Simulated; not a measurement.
# How long does B2PLYP take for KF?

KF has 2 atoms, and is taken here with a charge of −1 and with spin multiplicity 2. A run at the B2PLYP/pcseg-2 level (63 basis functions) needed 8.4 s, on 1 thread of an Arm Neoverse N1.

Neighbour distances: K–F 2.19 Å. Single point, computed with an electronic-structure code. Settings: def2-TZVPD (76 functions); unrestricted; no search from other starts. PBE0 took 0.81 s on 1 thread of an Intel Xeon Platinum 8488C (Sapphire Rapids). Result: energy −699.60717 hartree.

Neighbour distances: K–F 2.19 Å. Single point, computed with an electronic-structure code. Settings: pcseg-2 (63 functions); unrestricted. B2PLYP (6 frozen orbitals) took 8.4 s on 1 thread of an Arm Neoverse N1. Result: energy −699.66882 hartree.

The B2PLYP/pcseg-2 run was launched with `dft run job.yaml --threads 1 --pin off --max-ram 3480MiB --events-out events.jsonl --progress --plain --runs-dir runs`.

Times are wall-clock times, each measured once on a shared host, where other jobs can slow it. The times of the program are those of a development build of December 2026. Unless noted, its times include a search for a lower state from other starts. The results hold for the settings shown, and need not be converged.
